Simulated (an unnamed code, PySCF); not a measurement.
# C4H6O: ωB97X and HSE06

C4H6O (SMILES [CH2][C+]=C(C)O) has 11 atoms, and is taken here with a charge of +1 and with spin multiplicity 2. A run at the HSE06/def2-SVP level (100 basis functions) finished in 1.4 s in the unnamed code, on 4 threads of an Intel Xeon at 2.6 GHz.

Neighbour distances: C–O 1.30 Å, C–C 1.29 to 1.48 Å, O–H 0.97 Å, C–H 1.10 to 1.11 Å. Single point, computed with PySCF 2.14.0 (with in-house routines). Settings: def2-TZVP (191 functions); unrestricted; density fitting; ωB97X-D3(BJ). Result: energy −231.06491 hartree.

Another geometry was used too. Neighbour distances: C–O 1.37 Å, C–C 1.30 to 1.49 Å, O–H 0.96 Å, C–H 1.09 Å. Single point, run with the unnamed code. Settings: def2-SVP (100 functions); unrestricted. HSE06 took 1.4 s on 4 threads of an Intel Xeon at 2.6 GHz. Result: energy −230.42830 hartree.

The HSE06/def2-SVP run was launched with `dft run in.yaml --threads 4 --pin off --events-out ev --progress --plain --max-ram 10444MiB`.

Each time is the wall time of a single run on a host shared with other jobs, which makes it rough. The unnamed code was a development build of December 2026, and later builds may differ in speed. Unless noted, its times include a search for a lower state from other starts. The results hold for the settings shown, and need not be converged.
